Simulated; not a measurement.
# Timings for Li7Nb8AlO24: PBE, HSE06 and more

The system is a supercell of composition Li7Nb8AlO24 with a charge of +1 per cell. A run at the HSE06 level (40 atoms, 1×1×1 shifted k mesh) finished in 60 s, on 8 threads of an AMD EPYC 9R45 (Zen 5), building on an earlier run. Every run below took under five minutes.

Cell: 40 atoms, edges of 5.550, 11.101 and 11.101 Å, angles of 55.7°, 10.90 Å³ per atom. Single points with forces, run with an electronic-structure code. Settings: a 1×1×1 shifted k mesh; spin-polarised; total moment held. Each one ran with 8 threads of an AMD EPYC 9R45 (Zen 5).

| Method | Basis | Gap (eV) | Largest force (eV/Å) | Net moment (μB) | Wall time | Notes |
| --- | --- | --- | --- | --- | --- | --- |
| PBE | PAW (an earlier set), 550 eV | 0.16 | 0.031 | 1.00 | 4.2 s |  |
| r²SCAN | PAW (an earlier set), 500 eV | 0.24 | 0.251 | 1.00 | 8.4 s |  |
| HSE06 | PAW (an earlier set), 420 eV | 0.85 | 0.870 | 1.00 | 60 s | started from an earlier run; also populations, field gradients and analysis of states |

No ratio to PBE is drawn for r²SCAN or HSE06, since the runs differ in settings. At one k point in this cell, the results of HSE06 may be off.

The HSE06 run was launched with `dft run input.yaml --threads 8 --pin off --max-ram 19783MiB --backend cpu --events-out ev --progress --plain --runs-dir out`.

Each time is the wall time of a single run on a shared host, where other jobs can slow it. The program was a development build of December 2026, and later builds may differ in speed. With spin, its times can include a search for a lower state. Gaps lie between the cell's highest filled and lowest empty level on the k mesh. The 1×1×1 mesh is coarse, and a denser one would cost more. Results belong to these settings; their convergence is not shown here.
